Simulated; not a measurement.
# The cost of calculations on CH4AlIn

CH4AlIn (SMILES [AlH2][CH2][In]) has 7 atoms, and is taken here as neutral and with spin multiplicity 1. A run at the CCSD(T)/def2-TZVP level (142 basis functions) finished in 37 s, on 1 thread of an Arm Neoverse V2. Every run below took under a minute.

Neighbour distances: In–C 2.30 Å, Al–C 1.92 Å, Al–H 1.59 Å, C–H 1.11 Å. Single points, computed with an electronic-structure code. Settings: core potential. Each run used 1 thread of an Arm Neoverse V2.

| Method | Basis | Energy (hartree) | Correlation energy (hartree) | HOMO–LUMO gap (eV) | Dipole (D) | Wall time | Notes |
| --- | --- | --- | --- | --- | --- | --- | --- |
| PBE0 | def2-TZVPD (172 functions) | −472.91605 | – | 3.90 | 2.27 | 9.3 s | also forces |
| CCSD(T) | def2-TZVP (142 functions) | −471.89617 | −0.56148 | – | – | 37 s | 10 frozen orbitals |

No ratio is drawn from the two times, since the runs differ in settings.

Another geometry was used too. Neighbour distances: In–C 2.36 Å, Al–C 1.96 Å, Al–H 1.57 Å, C–H 1.12 Å. Single point, computed with an electronic-structure code. Settings: def2-SVP (78 functions); no search from other starts; core potential. r²SCAN-D4 took 2.1 s on 1 thread of an Arm Neoverse V2. Result: energy −472.95072 hartree.

The CCSD(T)/def2-TZVP run was launched with `dft run input.yaml --threads 1 --pin off --max-ram 2610MiB --events-out events.jsonl --progress --plain --runs-dir runs`.

Each time is the wall time of a single run on a host shared with other jobs, which makes it rough. The times of the program are those of a development build of December 2026. Unless noted, its times include a search for a lower state from other starts. The results hold for the settings shown, and need not be converged.
